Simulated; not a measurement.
Timings for C2H8NO2Sc: LDA, CCSD(T) and more

C2H8NO2Sc has 14 atoms, and is taken here as neutral and with spin multiplicity 1. A run at the CCSD(T)/def2-SVP level (141 basis functions) needed 41 s, on 4 threads of an Arm Neoverse V1. Every run below took under a minute.

Neighbour distances include: Sc–O 1.88 Å, Sc–N 1.99 Å, Sc–C 3.04 Å, C–N 1.44 Å. Single points, run with an electronic-structure code. Hardware for each run: 4 threads of an Arm Neoverse V1.

Method     Basis                       Energy (hartree)  Correlation energy (hartree)  HOMO–LUMO gap (eV)  Dipole (D)  Wall time  Notes
LDA        def2-TZVPP (331 functions)  −1042.99642       –                             2.54                –           3.0 s
BLYP-D4    def2-TZVPP (331 functions)  −1047.17045       –                             2.50                –           5.5 s
B97M-V     def2-TZVPP (331 functions)  −1046.96253       –                             3.00                –           24 s
r²SCAN-D4  def2-TZVPP (331 functions)  −1047.03025       –                             3.13                0.93        12 s       also forces
BHLYP-D4   def2-TZVPP (331 functions)  −1047.04969       –                             6.42                –           8.5 s
HSE06-D4   def2-TZVPP (331 functions)  −1046.68172       –                             3.89                –           8.5 s
PBE0-D4    def2-TZVPP (331 functions)  −1046.70535       –                             4.66                –           8.0 s
PBE-QIDH   def2-TZVPP (331 functions)  −1046.55168       –                             –                   –           17 s       10 frozen orbitals
MP2        def2-TZVPP (331 functions)  −1045.97055       −1.35855                      –                   –           11 s       10 frozen orbitals
RPA@PBE    def2-TZVPP (331 functions)  −1046.66127       −2.15234                      –                   –           19 s       10 frozen orbitals
CCSD(T)    def2-SVP (141 functions)    −1045.31686       −1.14548                      –                   –           41 s       10 frozen orbitals

On like hardware and at like settings, PBE-QIDH/def2-TZVPP took about 5.7 times as long as LDA/def2-TZVPP, MP2/def2-TZVPP about 3.5 times and RPA@PBE/def2-TZVPP about 6.1 times. No ratio to LDA/def2-TZVPP is drawn for r²SCAN-D4/def2-TZVPP or CCSD(T)/def2-SVP, since the runs differ in settings.

The CCSD(T)/def2-SVP run was launched with:
    dft run in.yaml --threads 4 --pin off --events-out ev --progress --plain --max-ram 11315MiB

Times are wall-clock times, each measured once on a shared host, where other jobs can slow it. The times of the program are those of a development build of December 2026. Unless noted, its times include a search for a lower state from other starts. Results belong to these settings; their convergence is not shown here.
